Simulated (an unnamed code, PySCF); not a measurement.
C2H9FSi4: results and run times by method

C2H9FSi4 (SMILES C#C[SiH2][Si](F)([SiH3])[SiH3]) has 16 atoms, and is taken here as neutral and with spin multiplicity 1. An NMR calculation at the PBE0/pcSseg-1 level (192 basis functions) finished in PySCF, on 1 thread of an AMD EPYC 9R45 (Zen 5).

Neighbour distances include: Si–Si 2.33 to 2.34 Å, Si–F 1.65 Å, Si–C 1.85 Å, C–C 1.20 Å. Single points, computed with the unnamed code. Each one ran with 2 threads of an Intel Xeon at 2.7 GHz.

Method     Basis                     Energy (hartree)  Wall time  Notes
r²SCAN-D4  def2-SVP (159 functions)  −1338.71448       3.6 s      no search from other starts
HF         STO-3G (60 functions)     −1320.48621       0.75 s

No ratio is drawn from the two times, since the runs differ in settings.

Neighbour distances include: Si–Si 2.33 to 2.34 Å, Si–F 1.65 Å, Si–C 1.85 Å, C–C 1.20 Å. NMR calculation with field gradients and fields on a grid, run with PySCF 2.14.0 (with in-house routines). Settings: pcSseg-1 (192 functions); density fitting; PBE0. Result: mean C shielding 91.7 ppm, mean H shielding 27.98 ppm, HOMO–LUMO gap 6.39 eV.

The r²SCAN-D4/def2-SVP run was launched with:
    dft run input.yaml --threads 2 --pin off --max-ram 5220MiB --events-out events.jsonl --progress --plain --runs-dir runs

Times are wall-clock times, each measured once on a host shared with other jobs, which makes it rough. The unnamed code was a development build of December 2026, and later builds may differ in speed. Unless noted, its times include a search for a lower state from other starts. Results belong to these settings; their convergence is not shown here.
